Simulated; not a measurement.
AgSi12O24: results and run times by method

The system is a supercell of composition AgSi12O24 with a charge of +1 per cell. A run at the HSE06 level (37 atoms, 1×1×1 shifted k mesh) finished in 24 s, on 8 threads of an Arm Neoverse V2, building on an earlier run. Every run below took under a minute.

Cell: 37 atoms, edges of 7.454, 7.454 and 10.042 Å, angles of 70.3°, 70.3° and 71.4°, 13.00 Å³ per atom. Single points with forces, computed with an electronic-structure code. Settings: a 1×1×1 shifted k mesh; no spin polarisation. Each run used 8 threads of an Arm Neoverse V2.

Method  Basis                         Gap (eV)  Largest force (eV/Å)  Wall time  Notes
LDA     PAW (an earlier set), 420 eV  4.23      0.391                 2.8 s
PBE     PAW (an earlier set), 550 eV  4.43      0.011                 3.8 s
r²SCAN  PAW (an earlier set), 500 eV  4.94      0.382                 4.8 s
HSE06   PAW (an earlier set), 420 eV  6.34      0.465                 24 s       started from an earlier run; also populations and analysis of states

No ratio to PBE is drawn for r²SCAN or HSE06, since the runs differ in settings. From LDA to HSE06 the gap goes from 4.23 to 6.34 eV.

The HSE06 run was launched with:
    dft run input.yaml --threads 8 --pin off --max-ram 18841MiB --backend cpu --events-out ev --progress --plain --runs-dir out

Times are wall-clock times, each measured once on a shared host, where other jobs can slow it. The times of the program are those of a development build of December 2026. Gaps lie between the cell's highest filled and lowest empty level on the k mesh. The 1×1×1 mesh is coarse, and a denser one would cost more. The results hold for the settings shown, and need not be converged.
